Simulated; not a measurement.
# The cost of calculations on AlH4S

AlH4S has 6 atoms, and is taken here with a charge of +1 and with spin multiplicity 1. A run at the CCSD(T)/def2-TZVPP level (140 basis functions) finished in 6.5 s, on 2 threads of an Arm Neoverse V1. Every run below took under ten seconds.

Neighbour distances: Al–S 2.11 Å, S–H 1.35 Å, Al–H 1.55 Å, H–H 0.77 Å. No bond of normal length joins AlH2S and H2, which come within 2.09 Å. Single points, run with an electronic-structure code. Settings: def2-TZVPP (140 functions). Hardware for each run: 2 threads of an Arm Neoverse V1.
- PBE-D4: 1.1 s; energy −642.44393 hartree
- r²SCAN-D4: 2.7 s; energy −642.70063 hartree
- B3LYP-D4: 1.5 s; energy −642.80869 hartree
- PBE0-D4: 1.5 s; energy −642.50086 hartree, HOMO–LUMO gap 6.49 eV
- ωB97M-V: 5.5 s; energy −642.70440 hartree
- CCSD(T) (10 frozen orbitals): 6.5 s; energy −641.84516 hartree, correlation energy −0.31404 hartree

With matching settings and hardware, r²SCAN-D4 took about 2.4 times as long as PBE-D4, ωB97M-V about 4.8 times and CCSD(T) about 5.7 times.

The CCSD(T) run was launched with `dft run in.yaml --threads 2 --pin off --events-out ev --progress --plain --max-ram 4352MiB`.

Each time is the wall time of a single run on a shared host, where other jobs can slow it. The times of the program are those of a development build of December 2026. Unless noted, its times include a search for a lower state from other starts. The results hold for the settings shown, and need not be converged.
